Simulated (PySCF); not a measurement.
# Timings for C6H14Si: WP04 and PBE0

C6H14Si (SMILES C=CCC[SiH2]CC) has 21 atoms, and is taken here as neutral and with spin multiplicity 1. A TDDFT calculation at the PBE0/def2-SVPD level (256 basis functions) needed 36 s in PySCF, on 1 thread of an Intel Xeon 6975P-C (Granite Rapids). Every run below took under a minute.

Neighbour distances: Si–C 1.90 Å, C–C 1.32 to 1.53 Å, Si–H 1.47 Å, C–H 1.08 to 1.09 Å. TDDFT calculations with polarisability, run with PySCF 2.14.0 (with in-house routines). Settings: density fitting. Hardware for each run: 1 thread of an Intel Xeon 6975P-C (Granite Rapids).

| Method | Basis | Lowest singlet excitation (eV) | HOMO–LUMO gap (eV) | Wall time | Notes |
| --- | --- | --- | --- | --- | --- |
| PBE0 | def2-SVPD (256 functions) | 7.07 | 7.71 | 36 s | 6 singlets and 2 triplets |
| WP04 | 6-311G** (218 functions) | 7.15 | 6.80 | 34 s | 6 singlets and 5 triplets |

No cost ratio is given, since the runs differ in settings.

Each time is the wall time of a single run on a host shared with other jobs, which makes it rough. The results hold for the settings shown, and need not be converged.
